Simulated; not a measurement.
BH3OClF: results and run times by method

BH3OClF has 7 atoms, and is taken here as neutral and with spin multiplicity 1. A geometry optimisation at the BHLYP/def2-SVP level (75 basis functions) took 88 s, on 1 thread of an Arm Neoverse V1. Every run below took under five minutes.

Neighbour distances at the start include: B–Cl 1.77 Å, B–F 1.31 Å, B–O 1.33 Å, O–H 0.95 Å. No bond of normal length joins BHOClF and H2, which come within 2.13 Å. Geometry optimisation, run with an electronic-structure code. Settings: def2-SVP (75 functions). BHLYP took 88 s on 1 thread of an Arm Neoverse V1. Result: energy −661.66556 hartree, dipole 2.17 D.

Neighbour distances at the start include: B–Cl 1.76 Å, B–F 1.33 Å, B–O 1.35 Å, O–H 0.97 Å. No bond of normal length joins BHOClF and H2, which come within 2.13 Å. Geometry optimisation, run with an electronic-structure code. Settings: def2-SVP (75 functions). PBE-D4 took 37 s on 1 thread of an Arm Neoverse V1. Result: energy −661.34517 hartree, dipole 2.02 D.

The BHLYP run was launched with:
    dft run input.yaml --threads 1 --pin off --max-ram 2048MiB --backend cpu --events-out ev --progress --plain --runs-dir out

Each time is the wall time of a single run on a host shared with other jobs, which makes it rough. The program was a development build of December 2026, and later builds may differ in speed. Unless noted, its times include a search for a lower state from other starts. The results hold for the settings shown, and need not be converged.
